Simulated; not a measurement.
# The cost of calculations on In4N4H16

In4N4H16 has 24 atoms, and is taken here with a charge of −1 and with spin multiplicity 2. A run at the PBE0-D4/def2-TZVP level (420 basis functions) needed 6.0 s, on one NVIDIA H100 GPU and 2 threads of an AMD EPYC 7R13 (Zen 3). Every run below took under ten seconds.

Neighbour distances: In–N 2.23 to 2.24 Å, In–H 1.73 Å, N–H 1.02 to 1.03 Å. Single points, run with an electronic-structure code. Settings: def2-TZVP (420 functions); unrestricted; no search from other starts; density fitting; core potential. Hardware for each run: one NVIDIA H100 GPU and 2 threads of an AMD EPYC 7R13 (Zen 3).

| Method | Energy (hartree) | Wall time | Notes |
| --- | --- | --- | --- |
| PBE-D4 | −989.08360 | 3.2 s | started from an earlier run |
| PBE0-D4 | −989.09545 | 6.0 s |  |
| ωB97X-V | −989.18688 | 8.0 s | started from an earlier run |

No ratio to PBE-D4 is drawn for PBE0-D4 or ωB97X-V, because of different settings or a start from an earlier run. The highest filled level lies above zero in at least one run, where the extra charge is then held only by the finite basis.

The PBE0-D4 run was launched with `dft run in.yaml --threads 2 --pin off --events-out ev --progress --plain --max-ram 22528MiB --backend cuda --devices 0, --max-vram 18GiB`.

Times are wall-clock times, each measured once on a shared host, where other jobs can slow it. Other jobs may have used the GPU too. The program was a development build of December 2026, and later builds may differ in speed. The results hold for the settings shown, and need not be converged.
